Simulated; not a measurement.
# How long does r²SCAN take for C2H8Ge2?

C2H8Ge2 (SMILES C[CH2][Ge][GeH3]) has 12 atoms, and is taken here as neutral and with spin multiplicity 1. A run at the r²SCAN-D4/def2-SVP level (132 basis functions) took 1.4 s, on 2 threads of an Intel Xeon 6975P-C (Granite Rapids).

Neighbour distances include: Ge–Ge 2.50 Å, Ge–C 2.04 Å, C–C 1.53 Å, Ge–H 1.52 Å. Single points, computed with an electronic-structure code. Hardware for each run: 2 threads of an Intel Xeon 6975P-C (Granite Rapids).

| Method | Basis | Energy (hartree) | Wall time | Notes |
| --- | --- | --- | --- | --- |
| r²SCAN-D4 | def2-SVP (132 functions) | −4234.34284 | 1.4 s | no search from other starts |
| HF | STO-3G (54 functions) | −4182.95245 | 0.24 s |  |

No ratio is drawn from the two times, since the runs differ in settings.

The r²SCAN-D4/def2-SVP run was launched with `dft run input.yaml --threads 2 --pin off --max-ram 4350MiB --events-out events.jsonl --progress --plain --runs-dir runs`.

Times are wall-clock times, each measured once on a shared host, where other jobs can slow it. The times of the program are those of a development build of December 2026. Unless noted, its times include a search for a lower state from other starts. Results belong to these settings; their convergence is not shown here.
